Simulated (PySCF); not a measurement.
LiGeSiH5F at 2 levels of theory: results, times and hardware

LiGeSiH5F has 9 atoms, and is taken here with a charge of +1 and with spin multiplicity 1. A run at the B3LYP-D3(BJ)/def2-TZVP level (160 basis functions) took 10 s in PySCF, on 1 thread of an Intel Xeon at 2.7 GHz. Every run below took under a minute.

Neighbour distances include: Ge–Si 2.39 Å, Ge–F 1.87 Å, Li–F 1.69 Å, Ge–H 1.53 Å. NMR calculation, run with PySCF 2.14.0 (with in-house routines). Settings: pcSseg-1 (119 functions); density fitting. PBE0 took 11 s on 1 thread of an Intel Xeon at 2.7 GHz. Result: mean H shielding 26.05 ppm, HOMO–LUMO gap 7.13 eV.

The geometry is the same as above. Single point, run with PySCF 2.14.0 (with in-house routines). Settings: def2-TZVP (160 functions); density fitting. B3LYP-D3(BJ) took 10 s on 1 thread of an Intel Xeon at 2.7 GHz. Result: energy −2476.86462 hartree, HOMO–LUMO gap 6.51 eV.

Times are wall-clock times, each measured once on a shared host, where other jobs can slow it. Results belong to these settings; their convergence is not shown here.
